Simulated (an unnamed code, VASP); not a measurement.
The cost of calculations on LaAgGe

The system is a crystal of composition LaAgGe. A run at the HSE06 level (6 atoms, 3×3×1 k mesh) took 12 min in VASP, with 1 MPI rank on an AMD EPYC 7R13 (Zen 3).

Starting cell: 6 atoms, space group P6_3mc, edges of 4.555, 4.555 and 8.019 Å, angles of 90°, 90° and 120°, 24.01 Å³ per atom. Relaxation of cell and atoms, computed with the unnamed code. Settings: plane waves to 420 eV with PAW; a 9×9×6 k mesh; no spin polarisation; PBE. Result: relaxed volume 24.26 Å³/atom, no gap.

Another cell: 6 atoms, space group P6_3mc, edges of 4.533, 4.533 and 7.852 Å, angles of 90°, 90° and 60°, 23.29 Å³ per atom. Single point with forces, stress and fields on a grid, computed with VASP 6.6.1. Settings: plane waves to 410 eV with PAW (Ag, Ge_d, La); a 3×3×1 k mesh; no spin polarisation. HSE06 took 12 min with 1 MPI rank on an AMD EPYC 7R13 (Zen 3). Result: no gap, pressure 1.7 GPa, largest force 0.386 eV/Å.

The time of HSE06 includes a first step with PBE, which took 24 s.

Each step of the HSE06 run was launched with:
    mpirun -np 1 vasp_std > vasp.out

Times are wall-clock times, each measured once on a shared host, where other jobs can slow it. The 3×3×1 mesh is coarse, and a denser one would cost more. The results hold for the settings shown, and need not be converged.
